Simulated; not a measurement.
# How long does CCSD(T) take for Li3H4?

Li3H4 has 7 atoms, and is taken here with a charge of +1 and with spin multiplicity 1. A run at the CCSD(T)/def2-TZVPP level (113 basis functions) needed 1.3 s, on 4 threads of an Arm Neoverse V2, building on an earlier run. Every run below took under ten seconds.

Neighbour distances: Li–Li 2.81 to 3.04 Å, Li–H 1.71 to 1.72 Å, H–H 0.75 Å. No bond of normal length joins Li3H2 and H2, which come within 2.06 Å. Single points, computed with an electronic-structure code. Hardware for each run: 4 threads of an Arm Neoverse V2.

| Method | Basis | Energy (hartree) | Correlation energy (hartree) | HOMO–LUMO gap (eV) | Wall time | Notes |
| --- | --- | --- | --- | --- | --- | --- |
| PBE-D4 | def2-TZVP (66 functions) | −24.63940 | – | 2.90 | 0.30 s | no search from other starts; started from an earlier run |
| r²SCAN-D4 | def2-TZVP (66 functions) | −24.70413 | – | 3.73 | 0.65 s | no search from other starts; started from an earlier run |
| PBE0-D4 | def2-TZVP (66 functions) | −24.65736 | – | 4.66 | 0.30 s |  |
| CCSD(T) | def2-TZVPP (113 functions) | −24.67945 | −0.21882 | – | 1.3 s | no frozen orbitals; no search from other starts; started from an earlier run |

No ratio to PBE-D4/def2-TZVP is drawn for r²SCAN-D4/def2-TZVP, PBE0-D4/def2-TZVP or CCSD(T)/def2-TZVPP, because of different settings or a start from an earlier run.

The CCSD(T)/def2-TZVPP run was launched with `dft run in.yaml --threads 4 --pin off --events-out ev --progress --plain --max-ram 3916MiB`.

Each time is the wall time of a single run on a shared host, where other jobs can slow it. The program was a development build of December 2026, and later builds may differ in speed. Unless noted, its times include a search for a lower state from other starts. Results belong to these settings; their convergence is not shown here.
